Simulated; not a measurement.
# Timings for C5H4FNO: r²SCAN, CCSD(T) and more

C5H4FNO (SMILES O=Cc1[nH]ccc1F) has 12 atoms, and is taken here as neutral and with spin multiplicity 1. A run at the CCSD(T)/def2-SVP level (132 basis functions) needed 62 s, on 2 threads of an Arm Neoverse V1. Every run below took under five minutes.

Neighbour distances include: C–F 1.33 Å, C–O 1.22 Å, C–N 1.35 to 1.38 Å, C–C 1.40 to 1.44 Å. Single points, computed with an electronic-structure code. Each one ran with 2 threads of an Arm Neoverse V1.

| Method | Basis | Energy (hartree) | Correlation energy (hartree) | Wall time | Notes |
| --- | --- | --- | --- | --- | --- |
| MP2 | def2-TZVPP (304 functions) | −422.01601 | −1.45867 | 18 s | 8 frozen orbitals |
| CCSD(T) | def2-SVP (132 functions) | −421.31413 | −1.24594 | 62 s | 8 frozen orbitals |

No cost ratio is given, since the runs differ in settings.

Another geometry was used too. Neighbour distances include: C–F 1.33 Å, C–O 1.21 Å, C–N 1.35 to 1.37 Å, C–C 1.38 to 1.44 Å. Single point, computed with an electronic-structure code. Settings: def2-SVP (132 functions); no search from other starts. r²SCAN-D4 took 3.9 s on 2 threads of an Arm Neoverse V1. Result: energy −422.19985 hartree, HOMO–LUMO gap 3.87 eV.

The CCSD(T)/def2-SVP run was launched with `dft run input.yaml --threads 2 --pin off --max-ram 5220MiB --events-out events.jsonl --progress --plain --runs-dir runs`.

Times are wall-clock times, each measured once on a host shared with other jobs, which makes it rough. The times of the program are those of a development build of December 2026. Unless noted, its times include a search for a lower state from other starts. Results belong to these settings; their convergence is not shown here.
